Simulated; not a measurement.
# The cost of calculations on CH7MgNSi

CH7MgNSi has 11 atoms, and is taken here as neutral and with spin multiplicity 1. A run at the r²SCAN-D4/def2-SVP level (99 basis functions) finished in 1.7 s, on 2 threads of an Arm Neoverse V1. Every run below took under ten seconds.

Neighbour distances include: Si–N 1.75 Å, Mg–N 2.23 Å, Mg–C 2.67 Å, C–N 1.25 Å. Single points, run with an electronic-structure code. Each one ran with 2 threads of an Arm Neoverse V1.
- r²SCAN-D4 (def2-SVP, 99 functions; no search from other starts): 1.7 s; energy −586.23270 hartree
- HF (STO-3G, 35 functions): 0.14 s; energy −577.86129 hartree

No cost ratio is given, since the runs differ in settings.

The r²SCAN-D4/def2-SVP run was launched with `dft run input.yaml --threads 2 --pin off --max-ram 4350MiB --events-out events.jsonl --progress --plain --runs-dir runs`.

Times are wall-clock times, each measured once on a host shared with other jobs, which makes it rough. The times of the program are those of a development build of December 2026. Unless noted, its times include a search for a lower state from other starts. The results hold for the settings shown, and need not be converged.
